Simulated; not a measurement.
# What PBE and CCSDT(Q) cost for ZrO

ZrO has 2 atoms, and is taken here with a charge of +1 and with spin multiplicity 8, which need not be its ground state. A run at the CCSDT(Q)/def2-SVP level (45 basis functions) finished in 29 s, on 1 thread of an Arm Neoverse V2. Every run below took under a minute.

Neighbour distances: Zr–O 2.51 Å. Single points, computed with an electronic-structure code. Settings: unrestricted; core potential.

| Method | Basis | Energy (hartree) | Correlation energy (hartree) | Wall time | Hardware | Notes |
| --- | --- | --- | --- | --- | --- | --- |
| LDA | def2-SVP (45 functions) | −120.63439 | – | 5.5 s | 1 thread, Arm Neoverse V2 |  |
| PBE | def2-SVP (45 functions) | −121.25821 | – | 11 s | 1 thread, Arm Neoverse V2 |  |
| r²SCAN | def2-SVP (45 functions) | −121.33692 | – | 29 s | 1 thread, Arm Neoverse V2 | also forces |
| HF | def2-SVP (45 functions) | −120.66985 | – | 0.84 s | 1 thread, Arm Neoverse V2 |  |
| B3LYP | def2-SVP (45 functions) | −121.34276 | – | 2.9 s | 1 thread, Arm Neoverse V2 |  |
| HSE06 | def2-SVP (45 functions) | −121.25205 | – | 3.5 s | 1 thread, Arm Neoverse V2 |  |
| PBE0 | def2-SVP (45 functions) | −121.25590 | – | 3.3 s | 1 thread, Arm Neoverse V2 | also forces |
| B2PLYP | def2-SVP (45 functions) | −121.12142 | – | 4.8 s | 1 thread, Arm Neoverse V2 | 5 frozen orbitals |
| MP2 | def2-SVP (45 functions) | −120.88938 | −0.21953 | 1.8 s | 1 thread, Arm Neoverse V2 | 1 frozen orbital |
| RPA@PBE | def2-SVP (45 functions) | −120.88485 | −0.22444 | 15 s | 1 thread, Arm Neoverse V2 | 5 frozen orbitals |
| CCSD(T) | def2-SVP (45 functions) | −120.78356 | −0.11371 | 15 s | 1 thread, Arm Neoverse V2 | 5 frozen orbitals; also forces |
| CCSD(T) | def2-TZVPP (87 functions) | −120.94246 | −0.15292 | 28 s | 1 × NVIDIA H100 + 2 threads, AMD EPYC 7R13 (Zen 3) | 5 frozen orbitals |
| CCSDT(Q) | def2-SVP (45 functions) | −120.78384 | −0.11399 | 29 s | 1 thread, Arm Neoverse V2 | 5 frozen orbitals |

No ratio to PBE/def2-SVP is drawn for the higher levels, because of different hardware or settings or searches for a lower state. CCSDT(Q)/def2-SVP lies 0.28 millihartree below CCSD(T)/def2-SVP.

The CCSDT(Q)/def2-SVP run was launched with `dft run in.yaml --threads 1 --pin off --events-out ev --progress --plain --max-ram 2393MiB`.

Times are wall-clock times, each measured once on a host shared with other jobs, which makes it rough. Other jobs may have used the GPU too. The times of the program are those of a development build of December 2026. Unless noted, its times include a search for a lower state from other starts. The results hold for the settings shown, and need not be converged.
